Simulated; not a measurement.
# How long does HSE06 take for Pb33S31?

The system is a supercell of composition Pb33S31 with a charge of −1 per cell. A run at the HSE06 level (64 atoms, 1×1×1 shifted k mesh) needed 61 s, on one NVIDIA GB200 GPU and 8 threads of an Arm Neoverse V2.

Cell: 64 atoms, edges of 11.800 Å, angles of 90°, 25.67 Å³ per atom. Single point with forces, populations and analysis of states, computed with an electronic-structure code. Settings: plane waves to 420 eV with PAW; a 1×1×1 shifted k mesh; spin-polarised; symmetry off. HSE06 took 61 s on one NVIDIA GB200 GPU and 8 threads of an Arm Neoverse V2. Result: largest force 0.053 eV/Å.

At one k point in this cell, the results of HSE06 may be off.

Starting cell: 64 atoms, edges of 11.800 Å, angles of 90°, 25.67 Å³ per atom. Its atoms' positions may differ from those above. Relaxation of the atoms, computed with an electronic-structure code. Further output: populations. Settings: plane waves to 420 eV with PAW; a 1×1×1 shifted k mesh; spin-polarised; symmetry off. PBEsol took 5.9 s on one NVIDIA GB200 GPU and 8 threads of an Arm Neoverse V2. Result: gap 0.16 eV, net moment 1.00 μB.

The HSE06 run was launched with `dft run in.yaml --threads 8 --pin off --max-ram 118750MiB --runs-dir r --events-out ev --progress --plain --backend cuda --devices 0, --max-vram 170GiB`.

Times are wall-clock times, each measured once on a shared host, where other jobs can slow it. Other jobs may have used the GPU too. The times of the program are those of a development build of December 2026. With spin, its times can include a search for a lower state. Gaps lie between the cell's highest filled and lowest empty level on the k mesh. The results hold for the settings shown, and need not be converged.
